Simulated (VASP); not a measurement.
# How long does r²SCAN take for W3Ag12Se6?

The system is an interface cell of composition W3Ag12Se6. A run at the r²SCAN level (21 atoms, 6×6×1 k mesh) needed 71 min in VASP, with 1 MPI rank on an Intel Xeon.

Cell: 21 atoms, edges of 5.629, 5.629 and 24.904 Å, angles of 90°, 90° and 120°. Single point with forces and stress, run with VASP 6.6.1. Settings: plane waves to 400 eV with PAW (Ag, Se, W_sv); a 9×9×1 k mesh; no spin polarisation. PBEsol-D4 took 51 min with 1 MPI rank on an AMD EPYC (Zen 5). Result: no gap, largest force 0.060 eV/Å.

Another structure of this composition: 21 atoms, edges of 5.739, 5.739 and 24.999 Å, angles of 90°, 90° and 120°. Single point with forces and stress, computed with VASP 6.6.1. Settings: plane waves to 440 eV with PAW (Ag, Se, W_sv); a 6×6×1 k mesh; no spin polarisation. r²SCAN took 71 min with 1 MPI rank on an Intel Xeon. Result: no gap, largest force 0.088 eV/Å.

The time of r²SCAN includes a first step with PBE, which took 24 min.

Each step of the r²SCAN run was launched with `mpirun -np 1 vasp_std > vasp.out`.

Times are wall-clock times, each measured once on a host shared with other jobs, which makes it rough. Results belong to these settings; their convergence is not shown here.
